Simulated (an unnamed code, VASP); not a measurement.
NpN2: results and run times by method

The system is a crystal of composition NpN2.

Cell: 3 atoms, space group Fm-3m, edges of 3.764 Å, angles of 60°, 12.57 Å³ per atom. Single points, computed with VASP 6.6.1. Settings: a 7×7×7 k mesh.

Method  Basis                Gap (eV)  Pressure (GPa)  Wall time  Hardware                                                 Notes
PBE     PAW (N, Np), 600 eV  none      −14.4           17 s       1 MPI rank, Intel Xeon Platinum 8488C (Sapphire Rapids)  no spin polarisation
r²SCAN  PAW (N, Np), 800 eV  –         −17.0           4.0 min    1 MPI rank, Intel Xeon Platinum 8375C (Ice Lake)         spin-polarised; total moment held; also populations and fields on a grid

No ratio is drawn from the two times, since the runs differ in hardware and settings. The time of r²SCAN includes a first step with PBE, which took 71 s.

Another cell: 6 atoms, space group Fm-3m, edges of 6.520 Å, angles of 33.6°, 12.57 Å³ per atom. Single point with forces, stress and fields on a grid, run with the unnamed code. Settings: plane waves to 420 eV with PAW; a 2×2×2 k mesh; no spin polarisation; HSE06. Result: no gap, pressure −18.0 GPa, largest force 0.287 eV/Å.

The HSE06 run was launched with:
    dft run input.yaml --threads 4 --pin off --max-ram 10240MiB --backend cpu --events-out ev --progress --plain --runs-dir out

Each time is the wall time of a single run on a host shared with other jobs, which makes it rough. The 2×2×2 mesh is coarse, and a denser one would cost more. Some runs may not have reached the lowest state. The results hold for the settings shown, and need not be converged.
